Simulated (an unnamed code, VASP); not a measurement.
What PBE and G₀W₀@PBE cost for SrCl2

The system is a crystal of composition SrCl2. A run at the G₀W₀@PBE level (3 atoms, 4×4×4 k mesh) needed 24 min in the unnamed code, on 2 threads of an Arm Neoverse V2.

Cell: 3 atoms, space group R3m, edges of 6.591 Å, angles of 36.9°, 30.82 Å³ per atom. Single points, run with the unnamed code. Settings: no spin polarisation.

Method      Basis        k mesh  Gap (eV)  Pressure (GPa)  Largest force (eV/Å)  Wall time  Hardware                                                Notes
PBE         PAW, 420 eV  8×8×8   4.34      1.2             0.026                 5.1 s      2 threads, Arm Neoverse V2                              also forces, stress and bands on a path
r²SCAN      PAW, 500 eV  8×8×8   4.87      0.6             0.012                 14 s       2 threads, Arm Neoverse V2                              also forces, stress and bands on a path
HSE06       PAW, 420 eV  4×4×4   5.57      0.8             0.108                 30 s       4 threads, AMD EPYC 7R43 (Zen 3)                        also forces, stress and bands on a path
HSE06       PAW, 420 eV  6×6×6   5.57      0.8             0.107                 2.5 min    2 threads, Intel Xeon Platinum 8488C (Sapphire Rapids)  also forces, stress and bands on a path
PBE0        PAW, 420 eV  6×6×6   6.29      0.7             0.111                 3.1 min    2 threads, Intel Xeon Platinum 8488C (Sapphire Rapids)  also forces, stress and bands on a path
G₀W₀@HSE06  PAW, 420 eV  4×4×4   7.10      –               –                     7.7 min    2 threads, Arm Neoverse V2                              347 empty bands; screening to 140 eV; contour deformation
G₀W₀@LDA    PAW, 420 eV  4×4×4   6.40      –               –                     5.1 min    2 threads, Arm Neoverse V2                              347 empty bands; screening to 140 eV; contour deformation
G₀W₀@PBE    PAW, 420 eV  4×4×4   6.63      –               –                     24 min     2 threads, Arm Neoverse V2                              638 empty bands; screening to 210 eV; contour deformation

No ratio to PBE is drawn for the higher levels, since the runs differ in hardware or settings. The 7.10 eV of G₀W₀@HSE06 is a quasiparticle gap; its starting point has 5.57 eV.

The cell is the same as above. Single points, run with VASP 6.6.1. Settings: no spin polarisation.

Method    Basis                          k mesh  Gap (eV)  Pressure (GPa)  Largest force (eV/Å)  Hardware                                                 Notes
PBE       PAW (Cl, Sr_sv), 520 eV        6×6×6   4.35      1.3             0.004                 1 MPI rank, Intel Xeon Platinum 8488C (Sapphire Rapids)  also forces, stress and fields on a grid
r²SCAN    PAW (Cl, Sr_sv), 520 eV        6×6×6   4.88      0.7             0.008                 1 MPI rank, Intel Xeon Platinum 8488C (Sapphire Rapids)  also forces, stress and fields on a grid
HSE06     PAW (Cl, Sr_sv), 520 eV        4×4×4   5.58      0.8             0.087                 1 MPI rank, AMD EPYC (Zen 5)                             also forces and stress
G₀W₀@PBE  PAW (Cl_GW, Sr_sv_GW), 500 eV  4×4×4   6.51      –               –                     1 MPI rank, Intel Xeon Platinum 8259CL (Cascade Lake)    287 bands; screening to 120 eV; PRECFOCK = Fast

The gap is 0.53 eV wider with r²SCAN than with PBE. The 6.51 eV of G₀W₀@PBE is a quasiparticle gap; its starting point has 4.34 eV.

Starting cell: 3 atoms, space group R3m, edges of 6.594 Å, angles of 36.9°, 30.90 Å³ per atom. Relaxations of cell and atoms, run with the unnamed code. Settings: a 6×6×6 k mesh; no spin polarisation. Each one ran with 2 threads of an Arm Neoverse V1.

Method        Basis        Relaxed volume (Å³/atom)  Gap (eV)  Wall time  Notes
PBE-D4        PAW, 420 eV  31.38                     4.30      59 s
r²SCAN+rVV10  PAW, 500 eV  30.82                     4.75      61 s       also fields on a grid

No ratio is drawn from the two times, since the runs differ in settings.

The G₀W₀@PBE (unnamed code) run was launched with:
    dft run input.yaml --threads 2 --pin off --max-ram 3686MiB --backend cpu --events-out ev --progress --plain --runs-dir out

Times are wall-clock times, each measured once on a host shared with other jobs, which makes it rough. The unnamed code was a development build of December 2026, and later builds may differ in speed. Gaps are read on the k mesh, which can miss the band edges. The results hold for the settings shown, and need not be converged.
